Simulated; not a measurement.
# The cost of calculations on ZnBSiH4

ZnBSiH4 (SMILES B[SiH+][ZnH]) has 7 atoms, and is taken here with a charge of +1 and with spin multiplicity 1. A run at the CCSD(T)/def2-TZVPP level (193 basis functions) took 54 s, on 2 threads of an Arm Neoverse V2. Every run below took under a minute.

Neighbour distances include: Zn–Si 2.47 Å, B–Si 1.97 Å, Zn–H 1.53 Å, Si–H 1.49 Å. Single points, computed with an electronic-structure code. Settings: def2-TZVPP (193 functions). Hardware for each run: 2 threads of an Arm Neoverse V2.

| Method | Energy (hartree) | Correlation energy (hartree) | HOMO–LUMO gap (eV) | Wall time | Notes |
| --- | --- | --- | --- | --- | --- |
| PBE-D4 | −2095.33631 | – | – | 2.4 s |  |
| r²SCAN-D4 | −2095.73511 | – | – | 4.6 s |  |
| B3LYP-D4 | −2095.89056 | – | – | 3.5 s |  |
| PBE0-D4 | −2095.39047 | – | 4.05 | 3.8 s |  |
| ωB97M-V | −2095.65674 | – | – | 11 s |  |
| CCSD(T) | −2094.15252 | −0.70867 | – | 54 s | 15 frozen orbitals |

At the same numerical settings on the same kind of machine, r²SCAN-D4 took about 1.9 times as long as PBE-D4, ωB97M-V about 4.7 times and CCSD(T) about 23 times.

The CCSD(T) run was launched with `dft run in.yaml --threads 2 --pin off --events-out ev --progress --plain --max-ram 4352MiB`.

Times are wall-clock times, each measured once on a shared host, where other jobs can slow it. The program was a development build of December 2026, and later builds may differ in speed. Unless noted, its times include a search for a lower state from other starts. Results belong to these settings; their convergence is not shown here.
